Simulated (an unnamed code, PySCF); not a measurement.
# How long does RPA@PBE take for C2H10BN?

C2H10BN (SMILES C[BH2-][NH2+]C) has 14 atoms, and is taken here as neutral and with spin multiplicity 1. A run at the RPA@PBE/cc-pVQZ level (520 basis functions) finished in 21 s in the unnamed code, on 4 threads of an Arm Neoverse V2.

Neighbour distances include: C–N 1.46 Å, B–N 1.65 Å, B–C 1.62 Å, N–H 1.02 Å. Single points with forces, computed with PySCF 2.14.0. Hardware for each run: 1 thread of an Intel Xeon at 2.5 GHz (Skylake/Cascade Lake).

| Method | Basis | Energy (hartree) | Correlation energy (hartree) | HOMO–LUMO gap (eV) | Dipole (D) | Notes |
| --- | --- | --- | --- | --- | --- | --- |
| BLYP | aug-cc-pVDZ (182 functions) | −161.74451 | – | 4.95 | 4.83 |  |
| HF | def2-SVP (106 functions) | −160.57549 | – | 14.81 | 5.28 |  |
| B3LYP | 6-31G* (76 functions) | −161.84092 | – | 8.21 | 5.06 |  |
| PBE0 | def2-SVP (106 functions) | −161.51629 | – | 8.27 | 5.13 |  |
| TPSSh | 6-311+G** (148 functions) | −161.90720 | – | 6.31 | 4.99 |  |
| MP2 | 6-311+G** (148 functions) | −161.35216 | −0.61879 | – | – | 4 frozen orbitals |

No ratio to BLYP/aug-cc-pVDZ is drawn for the higher levels, since the runs differ in settings. A busy host probably lengthened the run of MP2/6-311+G**.

The geometry is the same as above. Single points, run with the unnamed code. Each run used 4 threads of an Arm Neoverse V2.

| Method | Basis | Energy (hartree) | Correlation energy (hartree) | HOMO–LUMO gap (eV) | Dipole (D) | Wall time | Notes |
| --- | --- | --- | --- | --- | --- | --- | --- |
| r²SCAN | pcseg-3 (570 functions) | −161.80840 | – | 6.16 | 4.87 | 8.7 s | also forces |
| RPA@PBE | cc-pVQZ (520 functions) | −162.03382 | −1.31328 | – | – | 21 s | 4 frozen orbitals |

No cost ratio is given, since the runs differ in settings.

Another geometry was used too. Neighbour distances include: C–N 1.46 Å, B–N 1.64 Å, B–C 1.61 Å, N–H 1.02 Å. NMR calculations, run with PySCF 2.14.0 (with in-house routines). Settings: pcSseg-2 (284 functions); density fitting. Hardware for each run: 1 thread of an Arm Neoverse V2.

| Method | Mean C shielding (ppm) | Mean H shielding (ppm) | HOMO–LUMO gap (eV) |
| --- | --- | --- | --- |
| PBE | 159.7 | 29.46 | 5.15 |
| B3LYP | 159.5 | 29.71 | 6.74 |

The RPA@PBE/cc-pVQZ run was launched with `dft run input.yaml --threads 4 --pin off --max-ram 10800MiB --backend cpu --events-out ev --progress --plain --runs-dir out`.

Times are wall-clock times, each measured once on a host shared with other jobs, which makes it rough. The unnamed code was a development build of December 2026, and later builds may differ in speed. Unless noted, its times include a search for a lower state from other starts. The results hold for the settings shown, and need not be converged.
